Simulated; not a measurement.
# C2H10OSi2 at 3 levels of theory: results, times and hardware

C2H10OSi2 (SMILES C[SiH](O)C[SiH3]) has 15 atoms, and is taken here as neutral and with spin multiplicity 1. A run at the CCSD(T)/def2-SVP level (128 basis functions) needed 6.9 s, on 2 threads of an Intel Xeon 6975P-C (Granite Rapids). Every run below took under ten seconds.

Neighbour distances include: Si–O 1.68 Å, Si–C 1.88 to 1.89 Å, Si–H 1.49 to 1.50 Å, O–H 0.96 Å. Single points, computed with an electronic-structure code. Each run used 2 threads of an Intel Xeon 6975P-C (Granite Rapids).
- MP2 (def2-TZVPP, 317 functions; 13 frozen orbitals): 6.0 s; energy −735.29990 hartree, correlation energy −0.85215 hartree
- CCSD(T) (def2-SVP, 128 functions; 13 frozen orbitals): 6.9 s; energy −734.82015 hartree, correlation energy −0.76838 hartree

No cost ratio is given, since the runs differ in settings.

Another geometry was used too. Neighbour distances include: Si–O 1.63 Å, Si–C 1.90 to 1.91 Å, Si–H 1.46 to 1.47 Å, O–H 0.95 Å. Single point, run with an electronic-structure code. Settings: def2-SVP (128 functions); no search from other starts. r²SCAN-D4 took 1.6 s on 2 threads of an Intel Xeon 6975P-C (Granite Rapids). Result: energy −736.05230 hartree, HOMO–LUMO gap 7.38 eV.

The CCSD(T)/def2-SVP run was launched with `dft run input.yaml --threads 2 --pin off --max-ram 5220MiB --events-out events.jsonl --progress --plain --runs-dir runs`.

Each time is the wall time of a single run on a host shared with other jobs, which makes it rough. The times of the program are those of a development build of December 2026. Unless noted, its times include a search for a lower state from other starts. The results hold for the settings shown, and need not be converged.
